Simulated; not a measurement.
# Timings for CH3ClFInSn: HF and r²SCAN

CH3ClFInSn has 8 atoms, and is taken here as neutral and with spin multiplicity 1. A run at the r²SCAN-D4/def2-SVP level (113 basis functions) finished in 3.3 s, on 2 threads of an Intel Xeon at 2.7 GHz. Every run below took under ten seconds.

Neighbour distances include: In–Cl 2.75 Å, Sn–F 2.34 Å, In–F 2.29 Å, Sn–C 2.33 Å. Single points, computed with an electronic-structure code. Hardware for each run: 2 threads of an Intel Xeon at 2.7 GHz.

| Method | Basis | Energy (hartree) | Wall time | Notes |
| --- | --- | --- | --- | --- |
| r²SCAN-D4 | def2-SVP (113 functions) | −1004.24154 | 3.3 s | no search from other starts; core potential |
| HF | STO-3G (76 functions) | −12237.90447 | 2.0 s |  |

No ratio is drawn from the two times, since the runs differ in settings.

The r²SCAN-D4/def2-SVP run was launched with `dft run input.yaml --threads 2 --pin off --max-ram 4350MiB --events-out events.jsonl --progress --plain --runs-dir runs`.

Times are wall-clock times, each measured once on a host shared with other jobs, which makes it rough. The times of the program are those of a development build of December 2026. Unless noted, its times include a search for a lower state from other starts. The results hold for the settings shown, and need not be converged.
